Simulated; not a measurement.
# The cost of calculations on Rb2ZnF4

The system is a crystal of composition Rb2ZnF4. A relaxation of cell and atoms at the r²SCAN+rVV10 level (7 atoms, 6×6×6 k mesh) needed 93 s, on 4 threads of an Arm Neoverse V2. Every run below took under five minutes.

Starting cell: 7 atoms, space group I-4, edges of 7.415 Å, angles of 136.1°, 136.1° and 63.8°, 27.64 Å³ per atom. Relaxation of cell and atoms, computed with an electronic-structure code. Settings: plane waves to 500 eV with PAW; a 6×6×6 k mesh; no spin polarisation. r²SCAN+rVV10 took 93 s on 4 threads of an Arm Neoverse V2. Result: relaxed volume 27.38 Å³/atom, gap 5.06 eV.

Starting cell: 7 atoms, space group I-4, edges of 5.931 Å, angles of 131°, 131° and 71.8°, 16.61 Å³ per atom. Relaxation of cell and atoms, run with an electronic-structure code. Settings: plane waves to 420 eV with PAW; a 6×6×6 k mesh; no spin polarisation. PBEsol took 2.1 min on 4 threads of an Arm Neoverse V2. Result: relaxed volume 27.64 Å³/atom, gap 4.64 eV.

The r²SCAN+rVV10 run was launched with `dft run input.yaml --threads 4 --pin off --max-ram 4608MiB --backend cpu --events-out ev --progress --plain --runs-dir out`.

Each time is the wall time of a single run on a host shared with other jobs, which makes it rough. The times of the program are those of a development build of December 2026. Gaps are read on the k mesh, which can miss the band edges. Results belong to these settings; their convergence is not shown here.
